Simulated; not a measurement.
# The cost of calculations on C4H6BNS

C4H6BNS (SMILES NC1=CC=CB1S) has 13 atoms, and is taken here as neutral and with spin multiplicity 1. A run at the CCSD(T)/def2-SVP level (132 basis functions) finished in 11 s, on 2 threads of an Intel Xeon 6975P-C (Granite Rapids). Every run below took under a minute.

Neighbour distances include: B–S 1.79 Å, C–N 1.35 Å, C–C 1.36 to 1.47 Å, B–C 1.53 to 1.62 Å. Single points, run with an electronic-structure code. Hardware for each run: 2 threads of an Intel Xeon 6975P-C (Granite Rapids).

| Method | Basis | Energy (hartree) | Correlation energy (hartree) | Wall time | Notes |
| --- | --- | --- | --- | --- | --- |
| MP2 | def2-TZVPP (312 functions) | −632.82464 | −1.10505 | 9.6 s | 11 frozen orbitals |
| CCSD(T) | def2-SVP (132 functions) | −632.31446 | −0.98887 | 11 s | 11 frozen orbitals |

No ratio is drawn from the two times, since the runs differ in settings.

Another geometry was used too. Neighbour distances include: B–S 1.77 Å, C–N 1.36 Å, C–C 1.35 to 1.45 Å, B–C 1.54 to 1.61 Å. Single point, computed with an electronic-structure code. Settings: def2-SVP (132 functions); no search from other starts. r²SCAN-D4 took 1.4 s on 2 threads of an Intel Xeon 6975P-C (Granite Rapids). Result: energy −633.36456 hartree, HOMO–LUMO gap 1.49 eV.

The CCSD(T)/def2-SVP run was launched with `dft run input.yaml --threads 2 --pin off --max-ram 5220MiB --events-out events.jsonl --progress --plain --runs-dir runs`.

Each time is the wall time of a single run on a shared host, where other jobs can slow it. The program was a development build of December 2026, and later builds may differ in speed. Unless noted, its times include a search for a lower state from other starts. The results hold for the settings shown, and need not be converged.
